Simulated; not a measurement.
# C2H8Be2: results and run times by method

C2H8Be2 has 12 atoms, and is taken here as neutral and with spin multiplicity 1. A run at the CCSD(T)/def2-TZVPP level (212 basis functions) took 15 s, on 4 threads of an Intel Xeon 6975P-C (Granite Rapids), building on an earlier run. Every run below took under a minute.

Neighbour distances: Be–C 1.83 Å, Be–Be 1.99 Å, C–H 1.09 to 1.10 Å, Be–H 1.35 Å. Single points, computed with an electronic-structure code. Settings: no search from other starts. Each run used 4 threads of an Intel Xeon 6975P-C (Granite Rapids).

| Method | Basis | Energy (hartree) | Correlation energy (hartree) | HOMO–LUMO gap (eV) | Wall time | Notes |
| --- | --- | --- | --- | --- | --- | --- |
| BLYP-D4 | def2-TZVP (148 functions) | −110.48019 | – | 5.10 | 0.65 s | started from an earlier run |
| revPBE-D4 | def2-TZVP (148 functions) | −110.53148 | – | 5.10 | 0.55 s | started from an earlier run |
| B97M-V | def2-TZVP (148 functions) | −110.59389 | – | 5.58 | 1.9 s | started from an earlier run |
| r²SCAN-D4 | def2-TZVP (148 functions) | −110.46884 | – | 5.71 | 0.85 s | started from an earlier run |
| HF | 6-31G (52 functions) | −109.60176 | – | 13.92 | 0.15 s |  |
| B3LYP-D4 | def2-TZVP (148 functions) | −110.58111 | – | 6.83 | 0.75 s | started from an earlier run |
| HSE06-D4 | def2-TZVP (148 functions) | −110.37901 | – | 6.41 | 0.70 s | started from an earlier run |
| PBE0-D4 | def2-TZVP (148 functions) | −110.38843 | – | 7.19 | 0.65 s | started from an earlier run |
| MP2 | def2-TZVP (148 functions) | −110.20305 | −0.52180 | – | 0.50 s | 2 frozen orbitals; started from an earlier run |
| RPA@PBE | def2-TZVP (148 functions) | −110.60262 | −0.94953 | – | 1.2 s | 2 frozen orbitals; started from an earlier run |
| CCSD(T) | def2-TZVPP (212 functions) | −110.30218 | −0.61758 | – | 15 s | 2 frozen orbitals; started from an earlier run |

No ratio to BLYP-D4/def2-TZVP is drawn for the higher levels, because of different settings or a start from an earlier run.

Neighbour distances at the start: Be–C 1.91 Å, Be–Be 1.98 Å, C–H 1.09 Å, Be–H 1.30 Å. Geometry optimisations, run with an electronic-structure code. Settings: def2-TZVP (148 functions); no search from other starts.

| Method | Energy (hartree) | HOMO–LUMO gap (eV) | Dipole (D) | Wall time | Hardware |
| --- | --- | --- | --- | --- | --- |
| r²SCAN-D4 | −110.46884 | 5.71 | 2.13 | 3.3 s | 4 threads, Intel Xeon 6975P-C (Granite Rapids) |
| PBE0-D4 | −110.38847 | 7.17 | 2.06 | 6.0 s | 2 threads, Intel Xeon 6975P-C (Granite Rapids) |

No ratio is drawn from the two times, since the runs differ in hardware.

The CCSD(T)/def2-TZVPP run was launched with `dft run in.yaml --threads 4 --pin off --events-out ev --progress --plain --max-ram 3916MiB`.

Each time is the wall time of a single run on a shared host, where other jobs can slow it. The times of the program are those of a development build of December 2026. Results belong to these settings; their convergence is not shown here.
